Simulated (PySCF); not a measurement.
# C5H12S2Si at 2 levels of theory: results, times and hardware

C5H12S2Si (SMILES [SiH3]SC1CCCCS1) has 20 atoms, and is taken here as neutral and with spin multiplicity 1. An NMR calculation at the PBE0/pcSseg-1 level (217 basis functions) took 86 s in PySCF, on 1 thread of an Arm Neoverse N1. Every run below took under five minutes.

Neighbour distances include: Si–S 2.14 Å, C–S 1.81 to 1.85 Å, C–C 1.52 to 1.53 Å, Si–H 1.49 to 1.50 Å. NMR calculations, computed with PySCF 2.14.0 (with in-house routines). Settings: pcSseg-1 (217 functions); density fitting. Each one ran with 1 thread of an Arm Neoverse N1.
- KT2: 1.7 min; mean C shielding 146.6 ppm, mean H shielding 28.25 ppm, HOMO–LUMO gap 4.58 eV
- PBE0 (continuum solvent, chloroform): 86 s; mean C shielding 150.8 ppm, mean H shielding 28.44 ppm, HOMO–LUMO gap 6.83 eV

No ratio is drawn from the two times, since the runs differ in settings.

Times are wall-clock times, each measured once on a host shared with other jobs, which makes it rough. The results hold for the settings shown, and need not be converged.
